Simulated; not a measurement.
# B2H4SO: results and run times by method

B2H4SO has 8 atoms, and is taken here as neutral and with spin multiplicity 1. A run at the CCSD(T)/def2-TZVPP level (191 basis functions) took 99 s, on 2 threads of an Arm Neoverse N1. Every run below took under five minutes.

Neighbour distances include: S–O 1.94 Å, B–S 1.68 Å, B–O 1.33 Å, S–H 1.34 Å. Single points, run with an electronic-structure code. Settings: def2-TZVPP (191 functions). Hardware for each run: 2 threads of an Arm Neoverse N1.

| Method | Energy (hartree) | Correlation energy (hartree) | HOMO–LUMO gap (eV) | Wall time | Notes |
| --- | --- | --- | --- | --- | --- |
| PBE-D4 | −525.17051 | – | – | 3.1 s |  |
| r²SCAN-D4 | −525.39991 | – | – | 7.0 s |  |
| B3LYP-D4 | −525.53747 | – | – | 4.6 s |  |
| PBE0-D4 | −525.20017 | – | 3.65 | 4.6 s |  |
| ωB97M-V | −525.41011 | – | – | 16 s |  |
| CCSD(T) | −524.74935 | −0.71475 | – | 99 s | 8 frozen orbitals |

At the same numerical settings on the same kind of machine, r²SCAN-D4 took about 2.3 times as long as PBE-D4, ωB97M-V about 5.0 times and CCSD(T) about 32 times.

The CCSD(T) run was launched with `dft run in.yaml --threads 2 --pin off --events-out ev --progress --plain --max-ram 4352MiB`.

Each time is the wall time of a single run on a shared host, where other jobs can slow it. The program was a development build of December 2026, and later builds may differ in speed. Unless noted, its times include a search for a lower state from other starts. Results belong to these settings; their convergence is not shown here.
